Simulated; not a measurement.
# Timings for MgCd3In8S16: PBEsol and HSE06

The system is a periodic cell of composition MgCd3In8S16. A run at the HSE06 level (56 atoms, 1×1×1 k mesh) finished in 15 s, on one NVIDIA GB200 GPU and 8 threads of an Arm Neoverse V2.

Cell: 56 atoms, edges of 10.826 Å, angles of 90°, 22.66 Å³ per atom. Single point with forces, populations and analysis of states, computed with an electronic-structure code. Settings: plane waves to 420 eV with PAW; a 1×1×1 k mesh; no spin polarisation. HSE06 took 15 s on one NVIDIA GB200 GPU and 8 threads of an Arm Neoverse V2. Result: gap 2.61 eV, largest force 0.195 eV/Å.

Starting cell: 56 atoms, edges of 10.832 Å, angles of 90°, 22.70 Å³ per atom. Relaxation of the atoms and part of the cell, computed with an electronic-structure code. Further output: populations. Settings: plane waves to 420 eV with PAW; a 1×1×1 shifted k mesh; no spin polarisation; symmetry off. PBEsol took 5.7 s on one NVIDIA GB200 GPU and 8 threads of an Arm Neoverse V2. Result: relaxed volume 22.66 Å³/atom, gap 2.29 eV.

The HSE06 run was launched with `dft run in.yaml --threads 8 --pin off --max-ram 118750MiB --runs-dir r --events-out ev --progress --plain --backend cuda --devices 0, --max-vram 170GiB`.

Times are wall-clock times, each measured once on a shared host, where other jobs can slow it. Other jobs may have used the GPU too. The times of the program are those of a development build of December 2026. Gaps are read on the k mesh, which can miss the band edges. Results belong to these settings; their convergence is not shown here.
